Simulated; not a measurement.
# What r²SCAN and CCSD(T) cost for C4H5GeNOS

C4H5GeNOS (SMILES O=Cc1scn[c]1[GeH3]) has 13 atoms, and is taken here as neutral and with spin multiplicity 1. A run at the CCSD(T)/def2-SVP level (159 basis functions) needed 2.6 min, on 2 threads of an Intel Xeon at 2.5 GHz (Skylake/Cascade Lake). Every run below took under five minutes.

Neighbour distances include: Ge–C 1.97 Å, C–S 1.74 Å, C–O 1.21 Å, C–N 1.30 to 1.37 Å. Single points, computed with an electronic-structure code. Each one ran with 2 threads of an Intel Xeon at 2.5 GHz (Skylake/Cascade Lake).

| Method | Basis | Energy (hartree) | Correlation energy (hartree) | Wall time | Notes |
| --- | --- | --- | --- | --- | --- |
| MP2 | def2-TZVPP (346 functions) | −2758.16131 | −1.48684 | 56 s | 20 frozen orbitals |
| CCSD(T) | def2-SVP (159 functions) | −2757.25537 | −1.31033 | 2.6 min | 20 frozen orbitals |

No cost ratio is given, since the runs differ in settings.

Another geometry was used too. Neighbour distances include: Ge–C 1.94 Å, C–S 1.72 to 1.74 Å, C–O 1.20 Å, C–N 1.29 to 1.35 Å. Single point, computed with an electronic-structure code. Settings: def2-SVP (159 functions); no search from other starts. r²SCAN-D4 took 7.8 s on 2 threads of an Intel Xeon at 2.5 GHz (Skylake/Cascade Lake). Result: energy −2759.79390 hartree, HOMO–LUMO gap 3.21 eV.

The CCSD(T)/def2-SVP run was launched with `dft run input.yaml --threads 2 --pin off --max-ram 5220MiB --events-out events.jsonl --progress --plain --runs-dir runs`.

Times are wall-clock times, each measured once on a host shared with other jobs, which makes it rough. The program was a development build of December 2026, and later builds may differ in speed. Unless noted, its times include a search for a lower state from other starts. Results belong to these settings; their convergence is not shown here.
